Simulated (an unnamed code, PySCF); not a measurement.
# C3H12Si3 at 3 levels of theory: results, times and hardware

C3H12Si3 (SMILES [SiH3]C=C[SiH2]C[SiH3]) has 18 atoms, and is taken here as neutral and with spin multiplicity 1.

Neighbour distances: Si–C 1.88 to 1.90 Å, C–C 1.33 Å, Si–H 1.46 to 1.47 Å, C–H 1.09 Å. Single points, run with the unnamed code. Each run used 2 threads of an Intel Xeon at 2.7 GHz.

| Method | Basis | Energy (hartree) | Wall time | Notes |
| --- | --- | --- | --- | --- |
| r²SCAN-D4 | def2-SVP (156 functions) | −989.46793 | 3.6 s | no search from other starts |
| HF | STO-3G (54 functions) | −976.01342 | 0.63 s |  |

No ratio is drawn from the two times, since the runs differ in settings.

Neighbour distances: Si–C 1.88 to 1.90 Å, C–C 1.33 Å, Si–H 1.46 to 1.47 Å, C–H 1.09 Å. NMR calculation with field gradients, computed with PySCF 2.14.0 (with in-house routines). Settings: 6-31++G** (192 functions); density fitting; BHandHLYP. Result: mean C shielding 105.9 ppm, mean H shielding 28.12 ppm, HOMO–LUMO gap 8.72 eV.

The r²SCAN-D4/def2-SVP run was launched with `dft run input.yaml --threads 2 --pin off --max-ram 5220MiB --events-out events.jsonl --progress --plain --runs-dir runs`.

Times are wall-clock times, each measured once on a shared host, where other jobs can slow it. The unnamed code was a development build of December 2026, and later builds may differ in speed. Unless noted, its times include a search for a lower state from other starts. The results hold for the settings shown, and need not be converged.
